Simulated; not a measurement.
What HF and r²SCAN cost for C2H10GeSn

C2H10GeSn has 14 atoms, and is taken here as neutral and with spin multiplicity 1. A run at the r²SCAN-D4/def2-SVP level (136 basis functions) finished in 10 s, on 2 threads of an Intel Xeon at 2.5 GHz (Skylake/Cascade Lake).

Neighbour distances: Ge–C 1.94 Å, C–C 1.33 Å, Ge–H 1.49 to 1.50 Å, C–H 1.08 Å. No bond of normal length joins its 6 pieces, which come within 0.88 Å. Single points, run with an electronic-structure code. Each one ran with 2 threads of an Intel Xeon at 2.5 GHz (Skylake/Cascade Lake).

Method     Basis                     Energy (hartree)  Wall time  Notes
r²SCAN-D4  def2-SVP (136 functions)  −2373.00652       10 s       no search from other starts; core potential
HF         STO-3G (65 functions)     −8095.27364       6.0 s

No ratio is drawn from the two times, since the runs differ in settings.

The r²SCAN-D4/def2-SVP run was launched with:
    dft run input.yaml --threads 2 --pin off --max-ram 4350MiB --events-out events.jsonl --progress --plain --runs-dir runs

Each time is the wall time of a single run on a shared host, where other jobs can slow it. The times of the program are those of a development build of December 2026. Unless noted, its times include a search for a lower state from other starts. Results belong to these settings; their convergence is not shown here.
